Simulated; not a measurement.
# What PBE and B3LYP cost for C4H12BN

C4H12BN (SMILES [BH3-][NH+]1CCCC1) has 18 atoms, and is taken here as neutral and with spin multiplicity 1. A geometry optimisation at the B3LYP-D4/def2-TZVP level (258 basis functions) finished in 77 s, on 4 threads of an Arm Neoverse N1.

Neighbour distances at the start include: C–N 1.49 Å, B–N 1.63 Å, C–C 1.54 to 1.56 Å, N–H 1.03 Å. Geometry optimisations, computed with an electronic-structure code.
- PBE-D4 (def2-SVP, 144 functions): 5.1 s on 4 threads of an Intel Xeon Platinum 8488C (Sapphire Rapids); energy −238.74417 hartree, dipole 5.87 D
- r²SCAN-D4 (def2-TZVP, 258 functions): 65 s on 4 threads of an Arm Neoverse N1; energy −239.18408 hartree, dipole 5.81 D
- HF (6-31G*, 114 functions): 8.3 s on 4 threads of an Intel Xeon Platinum 8488C (Sapphire Rapids); energy −237.57923 hartree, dipole 5.99 D
- B3LYP-D4 (def2-TZVP, 258 functions): 77 s on 4 threads of an Arm Neoverse N1; energy −239.36908 hartree, dipole 5.80 D
- PBE0-D4 (def2-TZVP, 258 functions): 84 s on 4 threads of an Intel Xeon at 2.5 GHz (Skylake/Cascade Lake); energy −239.04836 hartree, dipole 5.78 D

No ratio to PBE-D4/def2-SVP is drawn for r²SCAN-D4/def2-TZVP, B3LYP-D4/def2-TZVP or PBE0-D4/def2-TZVP, since the runs differ in hardware and settings.

The B3LYP-D4/def2-TZVP run was launched with `dft run input.yaml --threads 4 --pin off --max-ram 10240MiB --backend cpu --events-out ev --progress --plain --runs-dir out`.

Times are wall-clock times, each measured once on a host shared with other jobs, which makes it rough. The times of the program are those of a development build of December 2026. Unless noted, its times include a search for a lower state from other starts. Results belong to these settings; their convergence is not shown here.
